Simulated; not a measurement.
# What PBE and HSE06 cost for MgSi47C47

The system is a supercell of composition MgSi47C47. A run at the HSE06 level (95 atoms, 1×1×1 shifted k mesh) finished in 2.5 min, on 8 threads of an Arm Neoverse V2, building on an earlier run. Every run below took under five minutes.

Cell: 95 atoms, edges of 10.718, 10.718 and 10.129 Å, angles of 90°, 90° and 120°, 10.61 Å³ per atom. Single points with forces, run with an electronic-structure code. Settings: a 1×1×1 shifted k mesh; no spin polarisation. Hardware for each run: 8 threads of an Arm Neoverse V2.

| Method | Basis | Gap (eV) | Largest force (eV/Å) | Wall time | Notes |
| --- | --- | --- | --- | --- | --- |
| PBE | PAW (an earlier set), 420 eV | 1.66 | 0.026 | 7.6 s | started from an earlier run |
| r²SCAN | PAW (an earlier set), 500 eV | 1.87 | 0.164 | 15 s |  |
| HSE06 | PAW (an earlier set), 420 eV | 2.48 | 0.289 | 2.5 min | started from an earlier run; also populations and analysis of states |

No ratio to PBE is drawn for r²SCAN or HSE06, since the runs differ in settings. The gap is 0.82 eV wider with HSE06 than with PBE.

The HSE06 run was launched with `dft run input.yaml --threads 8 --pin off --max-ram 18841MiB --backend cpu --events-out ev --progress --plain --runs-dir out`.

Times are wall-clock times, each measured once on a host shared with other jobs, which makes it rough. The program was a development build of December 2026, and later builds may differ in speed. Gaps lie between the cell's highest filled and lowest empty level on the k mesh. Results belong to these settings; their convergence is not shown here.
